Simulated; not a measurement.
# Timings for GaSi11N16: PBE, HSE06 and more

The system is a supercell of composition GaSi11N16. A run at the HSE06 level (28 atoms, 1×1×1 shifted k mesh) needed 44 s, on 8 threads of an Arm Neoverse V2, building on an earlier run. Every run below took under a minute.

Cell: 28 atoms, edges of 7.663, 7.663 and 5.852 Å, angles of 90°, 90° and 120°, 10.63 Å³ per atom. Single points with forces, run with an electronic-structure code. Settings: a 1×1×1 shifted k mesh; spin-polarised; total moment held. Hardware for each run: 8 threads of an Arm Neoverse V2.
- LDA (plane waves to 420 eV with PAW (an earlier set)): 3.4 s; gap 0.19 eV, largest force 0.156 eV/Å, net moment 1.00 μB
- PBE (plane waves to 550 eV with PAW (an earlier set)): 4.7 s; gap 0.20 eV, largest force 0.011 eV/Å, net moment 1.00 μB
- r²SCAN (plane waves to 500 eV with PAW (an earlier set)): 7.8 s; gap 0.22 eV, largest force 0.229 eV/Å, net moment 1.00 μB
- HSE06 (plane waves to 420 eV with PAW (an earlier set); started from an earlier run; also populations, field gradients and analysis of states): 44 s; gap 0.75 eV, largest force 1.326 eV/Å, net moment 1.00 μB

No ratio to PBE is drawn for r²SCAN or HSE06, since the runs differ in settings. From LDA to HSE06 the gap goes from 0.19 to 0.75 eV. At one k point in this cell, the results of HSE06 may be off.

The HSE06 run was launched with `dft run input.yaml --threads 8 --pin off --max-ram 19783MiB --backend cpu --events-out ev --progress --plain --runs-dir out`.

Times are wall-clock times, each measured once on a host shared with other jobs, which makes it rough. The times of the program are those of a development build of December 2026. With spin, its times can include a search for a lower state. Gaps lie between the cell's highest filled and lowest empty level on the k mesh. The 1×1×1 mesh is coarse, and a denser one would cost more. Results belong to these settings; their convergence is not shown here.
